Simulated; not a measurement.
# CH6ClSi: results and run times by method

CH6ClSi has 9 atoms, and is taken here as neutral and with spin multiplicity 2. A run at the CCSD(T)/def2-TZVPP level (199 basis functions) needed 2.7 min, on 4 threads of an Arm Neoverse N1. Every run below took under five minutes.

Neighbour distances: Si–Cl 2.06 Å, Si–H 1.48 Å, C–H 1.08 Å. No bond of normal length joins SiH3Cl and CH3, which come within 3.01 Å. Single points, run with an electronic-structure code. Settings: unrestricted. Each one ran with 4 threads of an Arm Neoverse N1.

| Method | Basis | Energy (hartree) | Correlation energy (hartree) | Wall time | Notes |
| --- | --- | --- | --- | --- | --- |
| BLYP-D4 | def2-TZVPP (199 functions) | −791.38183 | – | 3.2 s |  |
| PBE-D4 | def2-TZVPP (199 functions) | −791.00306 | – | 3.0 s |  |
| B97M-V | def2-TZVPP (199 functions) | −791.21612 | – | 13 s |  |
| r²SCAN-D4 | def2-TZVPP (199 functions) | −791.32819 | – | 7.0 s |  |
| HF | STO-3G (29 functions) | −781.04908 | – | 0.15 s |  |
| B3LYP-D4 | def2-TZVPP (199 functions) | −791.46523 | – | 4.2 s |  |
| PBE0-D4 | def2-TZVPP (199 functions) | −791.08377 | – | 4.6 s |  |
| ωB97M-V | def2-TZVPP (199 functions) | −791.32297 | – | 12 s |  |
| PBE-QIDH | def2-TZVPP (199 functions) | −790.90794 | – | 5.5 s | 11 frozen orbitals |
| MP2 | def2-QZVPP (377 functions) | −790.37055 | −0.52036 | 19 s | 11 frozen orbitals |
| RPA@PBE | def2-TZVPP (199 functions) | −790.67378 | −0.88468 | 7.0 s | 11 frozen orbitals |
| CCSD(T) | def2-TZVPP (199 functions) | −790.38232 | −0.55633 | 2.7 min | 11 frozen orbitals |

No ratio to PBE-D4/def2-TZVPP is drawn for the higher levels, because of different settings or searches for a lower state.

The CCSD(T)/def2-TZVPP run was launched with `dft run in.yaml --threads 4 --pin off --events-out ev --progress --plain --max-ram 9574MiB`.

Each time is the wall time of a single run on a shared host, where other jobs can slow it. The program was a development build of December 2026, and later builds may differ in speed. Unless noted, its times include a search for a lower state from other starts. Results belong to these settings; their convergence is not shown here.
